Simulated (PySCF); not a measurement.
# How long does PBE0 take for C5H8FN?

C5H8FN (SMILES FCC1C=NCC1) has 15 atoms, and is taken here as neutral and with spin multiplicity 1. An NMR calculation at the PBE0/pcSseg-1 level (159 basis functions) finished in 16 s in PySCF, on 1 thread of an Arm Neoverse V2. Every run below took under a minute.

Neighbour distances: C–F 1.37 Å, C–N 1.26 to 1.44 Å, C–C 1.51 to 1.55 Å, C–H 1.08 to 1.10 Å. NMR calculations, run with PySCF 2.14.0 (with in-house routines). Settings: density fitting. Each run used 1 thread of an Arm Neoverse V2.
- OPBE (STO-3G, 43 functions): 3.2 s; mean C shielding 167.9 ppm, mean H shielding 29.68 ppm, HOMO–LUMO gap 4.75 eV
- CAM-B3LYP (6-311G**, 174 functions; also field gradients): 36 s; mean C shielding 107.5 ppm, mean H shielding 28.15 ppm, HOMO–LUMO gap 10.05 eV
- PBE0 (pcSseg-1, 159 functions; also field gradients): 16 s; mean C shielding 106.0 ppm, mean H shielding 27.70 ppm, HOMO–LUMO gap 7.39 eV

No ratio to OPBE/STO-3G is drawn for CAM-B3LYP/6-311G** or PBE0/pcSseg-1, since the runs differ in settings.

Each time is the wall time of a single run on a shared host, where other jobs can slow it. Results belong to these settings; their convergence is not shown here.
